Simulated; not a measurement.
# The cost of calculations on C3H14BNSi

C3H14BNSi has 20 atoms, and is taken here as neutral and with spin multiplicity 1. A run at the CCSD(T)/def2-TZVPP level took 15 s, on one NVIDIA H100 GPU and 2 threads of an AMD EPYC 7R13 (Zen 3).

Neighbour distances include: Si–N 1.75 Å, B–N 1.62 Å, B–C 1.60 to 1.84 Å, Si–H 1.49 Å. The geometry comes from a search for a transition state. Single points, run with an electronic-structure code. Settings: def2-TZVPP. Hardware for each run: one NVIDIA H100 GPU and 2 threads of an AMD EPYC 7R13 (Zen 3).

| Method | Energy (hartree) | Dipole (D) | Wall time | Notes |
| --- | --- | --- | --- | --- |
| PBE-D4 | −491.48871 | 1.22 | 2.5 s | also forces |
| r²SCAN-D4 | −491.77117 | 1.22 | 2.7 s | also forces |
| B3LYP-D4 | −491.98317 | 1.22 | 2.1 s | also forces |
| PBE0-D4 | −491.55457 | 1.23 | 2.2 s | also forces |
| ωB97M-V | −491.76795 | 1.24 | 3.4 s | also forces |
| B2PLYP | −491.59781 | – | 2.5 s |  |
| MP2 | −490.91132 | – | 2.0 s |  |
| CCSD(T) | −491.02624 | – | 15 s |  |

No ratio to PBE-D4 is drawn for the higher levels, because of different settings or a GPU on a shared host.

Times are wall-clock times, each measured once on a host shared with other jobs, which makes it rough. Other jobs may have used the GPU too. The program was a development build of December 2026, and later builds may differ in speed. Unless noted, its times include a search for a lower state from other starts. The results hold for the settings shown, and need not be converged.
